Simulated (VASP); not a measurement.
# Y: results and run times by method

The system is a crystal of composition Y. A relaxation of cell and atoms at the r²SCAN level (2 atoms, 6×6×6 k mesh) took 13 min in VASP, with 1 MPI rank on an Intel Xeon Platinum 8259CL (Cascade Lake).

Starting cell: 2 atoms, space group Fd-3m, edges of 4.950 Å, angles of 60°, 42.88 Å³ per atom. Relaxations of cell and atoms, run with VASP 6.6.1. Settings: no spin polarisation.
- PBE (plane waves to 500 eV with PAW (Y_sv); 12×12×12 mesh): 4.0 min with 1 MPI rank on an Intel Xeon Platinum 8259CL (Cascade Lake); relaxed volume 44.79 Å³/atom, no gap
- r²SCAN (plane waves to 600 eV with PAW (Y_sv); 6×6×6 mesh): 13 min with 1 MPI rank on an Intel Xeon Platinum 8259CL (Cascade Lake); relaxed volume 40.72 Å³/atom, no gap
- r²SCAN (plane waves to 600 eV with PAW (Y_sv); 11×11×11 mesh): 14 min with 1 MPI rank on an Intel Xeon (Emerald Rapids); relaxed volume 41.87 Å³/atom, no gap

No ratio to PBE is drawn for r²SCAN (6×6×6 mesh) or r²SCAN (11×11×11 mesh), since the runs differ in hardware or settings. The times of r²SCAN (6×6×6 mesh) and r²SCAN (11×11×11 mesh) include a first step with PBE, which took 32 s and 46 s.

Each step of the r²SCAN (6×6×6 mesh) run was launched with `mpirun -np 1 vasp_std > vasp.out`.

Times are wall-clock times, each measured once on a shared host, where other jobs can slow it. The results hold for the settings shown, and need not be converged.
